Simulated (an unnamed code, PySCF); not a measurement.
C5H3NS: results and run times by method

C5H3NS (SMILES C#Cc1cncs1) has 10 atoms, and is taken here as neutral and with spin multiplicity 1. A run at the CCSD(T)/def2-SVP level (117 basis functions) took 21 s in the unnamed code, on 2 threads of an Arm Neoverse V1.

Neighbour distances: C–S 1.74 to 1.75 Å, C–N 1.30 to 1.36 Å, C–C 1.21 to 1.41 Å, C–H 1.07 to 1.09 Å. Single points, computed with the unnamed code. Each run used 2 threads of an Arm Neoverse V1.

Method   Basis                       Energy (hartree)  Correlation energy (hartree)  HOMO–LUMO gap (eV)  Dipole (D)  Wall time  Notes
PBE0     def2-SVPD (171 functions)   −644.47855        –                             5.40                1.26        6.9 s      also forces
MP2      def2-TZVPP (270 functions)  −644.21978        −1.13919                      –                   –           14 s       11 frozen orbitals
CCSD(T)  def2-SVP (117 functions)    −643.66803        −1.00505                      –                   –           21 s       11 frozen orbitals

No ratio to PBE0/def2-SVPD is drawn for MP2/def2-TZVPP or CCSD(T)/def2-SVP, since the runs differ in settings.

Another geometry was used too. Neighbour distances: C–S 1.74 Å, C–N 1.28 to 1.35 Å, C–C 1.20 to 1.40 Å, C–H 1.05 to 1.07 Å. TDDFT calculation with polarisability and fields on a grid, run with PySCF 2.14.0 (with in-house routines). Settings: def2-SVPD (171 functions); density fitting; KT3 (6 singlets and 5 triplets; Tamm–Dancoff). Result: lowest singlet excitation 4.44 eV, HOMO–LUMO gap 3.67 eV.

Neighbour distances: C–S 1.74 Å, C–N 1.28 to 1.35 Å, C–C 1.20 to 1.40 Å, C–H 1.05 to 1.07 Å. Single point, run with the unnamed code. Settings: def2-SVP (117 functions); no search from other starts. r²SCAN-D4 took 2.8 s on 2 threads of an Arm Neoverse V1. Result: energy −644.72324 hartree, HOMO–LUMO gap 3.98 eV.

The CCSD(T)/def2-SVP run was launched with:
    dft run input.yaml --threads 2 --pin off --max-ram 4350MiB --events-out events.jsonl --progress --plain --runs-dir runs

Times are wall-clock times, each measured once on a shared host, where other jobs can slow it. The unnamed code was a development build of December 2026, and later builds may differ in speed. Unless noted, its times include a search for a lower state from other starts. The results hold for the settings shown, and need not be converged.
